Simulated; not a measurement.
# The cost of calculations on Hf3CuSi4O16

The system is a supercell of composition Hf3CuSi4O16 with a charge of −3 per cell. A run at the HSE06 level (24 atoms, 1×1×1 shifted k mesh) took 17 s, on one NVIDIA H100 GPU and 2 threads of an AMD EPYC 7R13 (Zen 3), building on an earlier run.

Cell: 24 atoms, edges of 6.647, 6.647 and 6.015 Å, angles of 90°, 11.07 Å³ per atom. Single points with forces, run with an electronic-structure code. Settings: a 1×1×1 shifted k mesh; no spin polarisation. Each run used one NVIDIA H100 GPU and 2 threads of an AMD EPYC 7R13 (Zen 3).
- PBE (plane waves to 550 eV with PAW (an earlier set)): 5.8 s; gap 0.97 eV, largest force 0.027 eV/Å
- r²SCAN (plane waves to 500 eV with PAW (an earlier set)): 5.3 s; gap 1.06 eV, largest force 0.445 eV/Å
- HSE06 (plane waves to 420 eV with PAW (an earlier set); started from an earlier run; also populations and analysis of states): 17 s; gap 2.96 eV, largest force 0.748 eV/Å

No ratio to PBE is drawn for r²SCAN or HSE06, since the runs differ in settings.

Times are wall-clock times, each measured once on a host shared with other jobs, which makes it rough. Other jobs may have used the GPU too. The times of the program are those of a development build of December 2026. Gaps lie between the cell's highest filled and lowest empty level on the k mesh. The 1×1×1 mesh is coarse, and a denser one would cost more. Results belong to these settings; their convergence is not shown here.
